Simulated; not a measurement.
# CILiS: results and run times by method

CILiS has 4 atoms, and is taken here as neutral and with spin multiplicity 1. A run at the B3LYP-D3(BJ)/def2-TZVPD level (159 basis functions) finished in 12 s, on 1 thread of an Intel Xeon at 2.5 GHz (Skylake/Cascade Lake).

Neighbour distances: Li–I 2.57 Å, C–S 1.52 Å, Li–C 2.07 Å. Single points, run with an electronic-structure code. Settings: def2-TZVPD (159 functions); core potential. Each run used 1 thread of an Intel Xeon at 2.5 GHz (Skylake/Cascade Lake).

| Method | Energy (hartree) | Wall time |
| --- | --- | --- |
| PBE-D4 | −741.31766 | 9.9 s |
| PBEsol-D4 | −740.17536 | 10 s |
| r²SCAN-D3(BJ) | −741.62942 | 12 s |
| HF | −739.55909 | 8.4 s |
| B3LYP-D3(BJ) | −741.69723 | 12 s |
| HSE06 | −741.35772 | 11 s |
| PBE0 | −741.36914 | 9.3 s |

At the same numerical settings on the same kind of machine, HSE06 took about as long as r²SCAN-D3(BJ). No ratio to r²SCAN-D3(BJ) is drawn for B3LYP-D3(BJ) or PBE0, since the runs differ in settings.

The B3LYP-D3(BJ) run was launched with `dft run in.yaml --threads 1 --pin off --max-ram 2610MiB --events-out events.jsonl --progress --plain --runs-dir runs`.

Times are wall-clock times, each measured once on a host shared with other jobs, which makes it rough. The program was a development build of December 2026, and later builds may differ in speed. Unless noted, its times include a search for a lower state from other starts. Results belong to these settings; their convergence is not shown here.
